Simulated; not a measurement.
# Lu3Ge4: results and run times by method

The system is a crystal of composition Lu3Ge4. A relaxation of cell and atoms at the r²SCAN level (14 atoms, 10×10×4 k mesh) needed 7.8 min, on 4 threads of an Intel Xeon at 2.6 GHz (Ice Lake).

Starting cell: 14 atoms, space group Cmcm, edges of 5.568, 5.568 and 13.992 Å, angles of 90°, 90° and 138.3°, 20.60 Å³ per atom. Relaxations of cell and atoms, computed with an electronic-structure code. Settings: a 10×10×4 k mesh; no spin polarisation.

| Method | Basis | Relaxed volume (Å³/atom) | Gap (eV) | Wall time | Hardware |
| --- | --- | --- | --- | --- | --- |
| PBE | PAW, 420 eV | 21.04 | none | 10 min | 4 threads, Arm Neoverse V2 |
| r²SCAN | PAW, 500 eV | 20.64 | none | 7.8 min | 4 threads, Intel Xeon at 2.6 GHz (Ice Lake) |

No ratio is drawn from the two times, since the runs differ in hardware and settings.

The r²SCAN run was launched with `dft run input.yaml --threads 4 --pin off --max-ram 8192MiB --backend cpu --events-out ev --progress --plain --runs-dir out`.

Each time is the wall time of a single run on a shared host, where other jobs can slow it. The times of the program are those of a development build of December 2026. The results hold for the settings shown, and need not be converged.
